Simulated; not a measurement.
# The cost of calculations on CH6AsCuO

CH6AsCuO has 10 atoms, and is taken here as neutral and with spin multiplicity 1. A run at the CCSD(T)/def2-TZVP level (191 basis functions) took 2.7 min, on 4 threads of an Arm Neoverse N1, building on an earlier run. Every run below took under five minutes.

Neighbour distances include: Cu–As 2.22 Å, Cu–O 1.77 Å, C–O 1.38 Å, As–H 1.51 Å. Single points, computed with an electronic-structure code. Settings: def2-TZVP (191 functions); no search from other starts; started from an earlier run. Each one ran with 4 threads of an Arm Neoverse N1.

| Method | Energy (hartree) | Correlation energy (hartree) | HOMO–LUMO gap (eV) | Dipole (D) | Wall time | Notes |
| --- | --- | --- | --- | --- | --- | --- |
| BLYP-D4 | −3993.50684 | – | 2.97 | – | 3.5 s |  |
| PBE-D4 | −3992.67512 | – | 2.96 | – | 3.6 s |  |
| r²SCAN-D4 | −3993.30342 | – | 3.32 | 5.86 | 8.0 s | also forces |
| HF | −3989.37082 | – | 11.02 | – | 3.9 s |  |
| HSE06-D4 | −3992.72743 | – | 4.22 | – | 6.0 s |  |
| PBE0-D4 | −3992.73539 | – | 5.00 | – | 6.5 s |  |
| r²SCAN0-D4 | −3993.21272 | – | 5.27 | – | 9.0 s |  |
| PBE-QIDH | −3992.10427 | – | – | – | 9.0 s | 20 frozen orbitals |
| RPA@PBE | −3990.93801 | −1.66753 | – | – | 7.5 s | 20 frozen orbitals |
| CCSD(T) | −3990.53145 | −1.16059 | – | – | 2.7 min | 20 frozen orbitals |

No ratio to PBE-D4 is drawn for the higher levels, because of different settings or a start from an earlier run.

The CCSD(T) run was launched with `dft run in.yaml --threads 4 --pin off --events-out ev --progress --plain --max-ram 3916MiB`.

Each time is the wall time of a single run on a host shared with other jobs, which makes it rough. The times of the program are those of a development build of December 2026. The results hold for the settings shown, and need not be converged.
